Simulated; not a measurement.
# Timings for C24H20Si: PBE and PBE0

C24H20Si (SMILES c1ccc([Si](c2ccccc2)(c2ccccc2)c2ccccc2)cc1) has 45 atoms, and is taken here as neutral and with spin multiplicity 3, which need not be its ground state. A run at the PBE0-D4/def2-TZVP level (901 basis functions) finished in 32 s, on one NVIDIA H100 GPU and 2 threads of an AMD EPYC 7R13 (Zen 3). Every run below took under a minute.

Neighbour distances: Si–C 1.89 Å, C–C 1.40 to 1.41 Å, C–H 1.10 Å. Single points, run with an electronic-structure code. Settings: def2-TZVP (901 functions); unrestricted; no search from other starts; density fitting. Each run used one NVIDIA H100 GPU and 2 threads of an AMD EPYC 7R13 (Zen 3).

| Method | Energy (hartree) | Wall time | Notes |
| --- | --- | --- | --- |
| PBE-D4 | −1215.01116 | 28 s | started from an earlier run |
| PBE0-D4 | −1215.12042 | 32 s |  |

No ratio is drawn from the two times, since the runs differ in settings.

The PBE0-D4 run was launched with `dft run in.yaml --threads 2 --pin off --events-out ev --progress --plain --max-ram 32768MiB --backend cuda --devices 0, --max-vram 18GiB`.

Each time is the wall time of a single run on a host shared with other jobs, which makes it rough. Other jobs may have used the GPU too. The program was a development build of December 2026, and later builds may differ in speed. The results hold for the settings shown, and need not be converged.
